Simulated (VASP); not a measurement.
# Timings for Na2Ba2US4O2: PBE and r²SCAN

The system is a periodic cell of composition Na2Ba2US4O2. A run at the r²SCAN level (11 atoms, 4×3×4 k mesh) took 18 min in VASP, with 4 MPI ranks on an Intel Xeon Platinum 8259CL (Cascade Lake).

Cell: 11 atoms, space group P-1, edges of 6.332, 6.715 and 6.753 Å, angles of 81.3°, 67.1° and 72.5°, 22.92 Å³ per atom. Single points with forces, stress and field gradients, run with VASP 6.6.1. Settings: a 4×3×4 k mesh.

| Method | Basis | Gap (eV) | Pressure (GPa) | Largest force (eV/Å) | Wall time | Hardware | Notes |
| --- | --- | --- | --- | --- | --- | --- | --- |
| PBE+SOC | PAW (Ba_sv, Na_pv, O, S, U), 520 eV | – | 2.0 | 0.087 | 14 min | 4 MPI ranks, Intel Xeon Platinum 8375C (Ice Lake) | noncollinear spin; also populations |
| r²SCAN | PAW (Ba_sv, Na_pv, O, S, U), 800 eV | 1.49 | 1.1 | 0.267 | 18 min | 4 MPI ranks, Intel Xeon Platinum 8259CL (Cascade Lake) | no spin polarisation |

No ratio is drawn from the two times, since the runs differ in hardware and settings. The time of r²SCAN includes a first step with PBE, which took 5.1 min.

Each step of the r²SCAN run was launched with `mpirun -np 4 vasp_std > vasp.out`.

Times are wall-clock times, each measured once on a host shared with other jobs, which makes it rough. Gaps are read on the k mesh, which can miss the band edges. Some runs may not have reached the lowest state. The results hold for the settings shown, and need not be converged.
